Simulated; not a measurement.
# What PBE and r²SCAN cost for Cs3K2

The system is a crystal of composition Cs3K2. A run at the r²SCAN level (5 atoms, 6×6×2 k mesh) took 33 s, on 1 thread of an Intel Xeon 6975P-C (Granite Rapids). Every run below took under a minute.

Starting cell: 5 atoms, space group P4/mmm, edges of 5.131, 5.131 and 10.533 Å, angles of 90°, 55.46 Å³ per atom. Relaxation of cell and atoms, computed with an electronic-structure code. Settings: plane waves to 420 eV with PAW; a 3×3×2 k mesh; no spin polarisation. PBE took 39 s on 1 thread of an Intel Xeon 6975P-C (Granite Rapids). Result: relaxed volume 94.39 Å³/atom, no gap.

Another cell: 5 atoms, space group P4/mmm, edges of 5.347, 5.347 and 17.954 Å, angles of 90°, 102.66 Å³ per atom. Single point with forces and stress, computed with an electronic-structure code. Settings: plane waves to 500 eV with PAW; a 6×6×2 k mesh; no spin polarisation. r²SCAN took 33 s on 1 thread of an Intel Xeon 6975P-C (Granite Rapids). Result: no gap, pressure 0.1 GPa, largest force 0.028 eV/Å.

The r²SCAN run was launched with `dft run input.yaml --threads 1 --pin off --max-ram 2560MiB --backend cpu --events-out ev --progress --plain --runs-dir out`.

Each time is the wall time of a single run on a host shared with other jobs, which makes it rough. The program was a development build of December 2026, and later builds may differ in speed. The results hold for the settings shown, and need not be converged.
